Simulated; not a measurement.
CH3AlNSi at 6 levels of theory: results, times and hardware

CH3AlNSi has 7 atoms, and is taken here with a charge of −1 and with spin multiplicity 1. A run at the CCSD(T)/def2-TZVPPD level (221 basis functions) took 76 s, on 2 threads of an AMD EPYC 7R43 (Zen 3). Every run below took under five minutes.

Neighbour distances include: Al–Si 2.35 Å, Si–N 1.75 Å, Si–C 1.78 Å, Al–C 1.84 Å. Single points, computed with an electronic-structure code. Settings: def2-TZVPPD (221 functions). Hardware for each run: 2 threads of an AMD EPYC 7R43 (Zen 3).

Method     Energy (hartree)  Correlation energy (hartree)  HOMO–LUMO gap (eV)  Wall time  Notes
PBE-D4     −626.18759        –                             –                   3.4 s
r²SCAN-D4  −626.47034        –                             –                   6.5 s
B3LYP-D4   −626.62791        –                             –                   4.9 s
PBE0-D4    −626.22919        –                             3.12                4.5 s
ωB97M-V    −626.50139        –                             –                   14 s
CCSD(T)    −625.50148        −0.64519                      –                   76 s       12 frozen orbitals

On like hardware and at like settings, r²SCAN-D4 took about 1.9 times as long as PBE-D4, ωB97M-V about 4.1 times and CCSD(T) about 22 times. The highest filled level lies above zero in at least one run, where the extra charge is then held only by the finite basis.

The CCSD(T) run was launched with:
    dft run in.yaml --threads 2 --pin off --events-out ev --progress --plain --max-ram 4352MiB

Each time is the wall time of a single run on a host shared with other jobs, which makes it rough. The times of the program are those of a development build of December 2026. Unless noted, its times include a search for a lower state from other starts. The results hold for the settings shown, and need not be converged.
